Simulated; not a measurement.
# What r²SCAN and CCSD(T) cost for NaInHOCl

NaInHOCl (SMILES [Cl][In]1[OH+][Na-]1) has 5 atoms, and is taken here as neutral and with spin multiplicity 1. A run at the CCSD(T)/def2-TZVP level (156 basis functions) finished in 94 s, on 1 thread of an Arm Neoverse V2.

Neighbour distances include: In–Cl 2.45 Å, Na–In 3.09 Å, In–O 2.20 Å, Na–O 2.04 Å. Single points, run with an electronic-structure code. Settings: core potential. Each run used 1 thread of an Arm Neoverse V2.
- PBE0 (def2-TZVPD, 186 functions; also forces): 10 s; energy −888.30494 hartree, HOMO–LUMO gap 3.87 eV, dipole 10.77 D
- CCSD(T) (def2-TZVP, 156 functions; 11 frozen orbitals): 94 s; energy −887.11604 hartree, correlation energy −0.92681 hartree

No cost ratio is given, since the runs differ in settings.

Another geometry was used too. Neighbour distances include: In–Cl 2.41 Å, Na–In 2.95 Å, In–O 2.27 Å, Na–O 1.88 Å. Single point, run with an electronic-structure code. Settings: def2-SVP (78 functions); no search from other starts; core potential. r²SCAN-D4 took 2.1 s on 1 thread of an Arm Neoverse V2. Result: energy −888.29122 hartree.

The CCSD(T)/def2-TZVP run was launched with `dft run input.yaml --threads 1 --pin off --max-ram 2610MiB --events-out events.jsonl --progress --plain --runs-dir runs`.

Each time is the wall time of a single run on a shared host, where other jobs can slow it. The program was a development build of December 2026, and later builds may differ in speed. Unless noted, its times include a search for a lower state from other starts. The results hold for the settings shown, and need not be converged.
